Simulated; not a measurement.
# C6H14N2Ni at 3 levels of theory: results, times and hardware

C6H14N2Ni has 23 atoms, and is taken here with a charge of −1 and with spin multiplicity 2. A run at the PBE0-D4/def2-TZVP level (377 basis functions) needed 34 s, on 4 threads of an Intel Xeon 6975P-C (Granite Rapids). Every run below took under a minute.

Neighbour distances include: Ni–N 1.95 Å, Ni–C 1.92 Å, C–N 1.31 to 1.45 Å, C–C 1.44 Å. Single points, run with an electronic-structure code. Settings: def2-TZVP (377 functions); unrestricted; no search from other starts. Each run used 4 threads of an Intel Xeon 6975P-C (Granite Rapids).
- PBE-D4 (started from an earlier run): 8.5 s; energy −1854.40176 hartree
- r²SCAN-D4 (started from an earlier run): 17 s; energy −1854.84975 hartree
- PBE0-D4: 34 s; energy −1854.39175 hartree

No ratio to PBE-D4 is drawn for r²SCAN-D4 or PBE0-D4, because of different settings or a start from an earlier run. The highest filled level lies above zero in at least one run, where the extra charge is then held only by the finite basis.

The PBE0-D4 run was launched with `dft run in.yaml --threads 4 --pin off --events-out ev --progress --plain --max-ram 9574MiB`.

Each time is the wall time of a single run on a shared host, where other jobs can slow it. The program was a development build of December 2026, and later builds may differ in speed. The results hold for the settings shown, and need not be converged.
